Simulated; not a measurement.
# C3H6OZn: results and run times by method

C3H6OZn (SMILES CC[C](=O)[ZnH]) has 11 atoms, and is taken here as neutral and with spin multiplicity 1. A run at the CCSD(T)/def2-TZVPP level (272 basis functions) took 4.8 s, on one NVIDIA H100 GPU and 2 threads of an AMD EPYC 7R13 (Zen 3).

Neighbour distances include: Zn–C 2.01 Å, C–O 1.21 Å, C–C 1.51 to 1.52 Å, Zn–H 1.55 Å. Single points, computed with an electronic-structure code. Hardware for each run: one NVIDIA H100 GPU and 2 threads of an AMD EPYC 7R13 (Zen 3).

| Method | Basis | Energy (hartree) | Correlation energy (hartree) | HOMO–LUMO gap (eV) | Dipole (D) | Wall time | Notes |
| --- | --- | --- | --- | --- | --- | --- | --- |
| PBE-D4 | def2-TZVPP (272 functions) | −1972.09469 | – | 2.52 | 2.39 | 2.4 s | also forces |
| r²SCAN-D4 | def2-TZVPP (272 functions) | −1972.46994 | – | 2.91 | 2.49 | 2.9 s | also forces |
| PBE0-D4 | def2-TZVPP (272 functions) | −1972.12194 | – | 4.72 | – | 2.6 s |  |
| ωB97M-V | def2-TZVPP (272 functions) | −1972.41025 | – | 8.66 | 2.60 | 2.6 s | also forces |
| ωB97X-V | def2-TZVPP (272 functions) | −1972.36335 | – | 8.97 | – | 2.5 s |  |
| B2PLYP | def2-TZVPP (272 functions) | −1972.15271 | – | – | – | 2.0 s | 13 frozen orbitals |
| MP2 | def2-QZVPP (508 functions) | −1971.18228 | −1.33407 | – | – | 4.3 s | 13 frozen orbitals |
| CCSD(T) | def2-TZVPP (272 functions) | −1971.07715 | −1.27901 | – | – | 4.8 s | 13 frozen orbitals |

No ratio to PBE-D4/def2-TZVPP is drawn for the higher levels, because of different settings or a GPU on a shared host.

The CCSD(T)/def2-TZVPP run was launched with `dft run in.yaml --threads 2 --pin off --events-out ev --progress --plain --max-ram 22528MiB --backend cuda --devices 0, --max-vram 18GiB`.

Each time is the wall time of a single run on a host shared with other jobs, which makes it rough. Other jobs may have used the GPU too. The times of the program are those of a development build of December 2026. Unless noted, its times include a search for a lower state from other starts. The results hold for the settings shown, and need not be converged.
